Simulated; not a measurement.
# C4H2F2Sn: results and run times by method

C4H2F2Sn (SMILES [CH][C][C+]([CH+]F)[Sn-2][F]) has 9 atoms, and is taken here as neutral and with spin multiplicity 3, which need not be its ground state. A run at the PBE0/def2-SVPD level (174 basis functions) took 16 s, on 2 threads of an Arm Neoverse V2.

Neighbour distances include: Sn–F 1.96 Å, Sn–C 2.22 Å, C–F 1.34 Å, C–C 1.22 to 1.41 Å. Single point, computed with an electronic-structure code. Settings: def2-SVPD (174 functions); unrestricted; core potential. PBE0 took 16 s on 2 threads of an Arm Neoverse V2. Result: energy −566.85006 hartree.

Another geometry was used too. Neighbour distances include: Sn–F 2.06 Å, Sn–C 2.32 Å, C–F 1.38 Å, C–C 1.20 to 1.41 Å. Single point, computed with an electronic-structure code. Settings: def2-SVP (120 functions); unrestricted; no search from other starts; core potential. r²SCAN-D4 took 7.5 s on 2 threads of an Arm Neoverse V2. Result: energy −567.08863 hartree.

The PBE0/def2-SVPD run was launched with `dft run input.yaml --threads 2 --pin off --max-ram 5220MiB --events-out events.jsonl --progress --plain --runs-dir runs`.

Each time is the wall time of a single run on a shared host, where other jobs can slow it. The program was a development build of December 2026, and later builds may differ in speed. Unless noted, its times include a search for a lower state from other starts. Results belong to these settings; their convergence is not shown here.
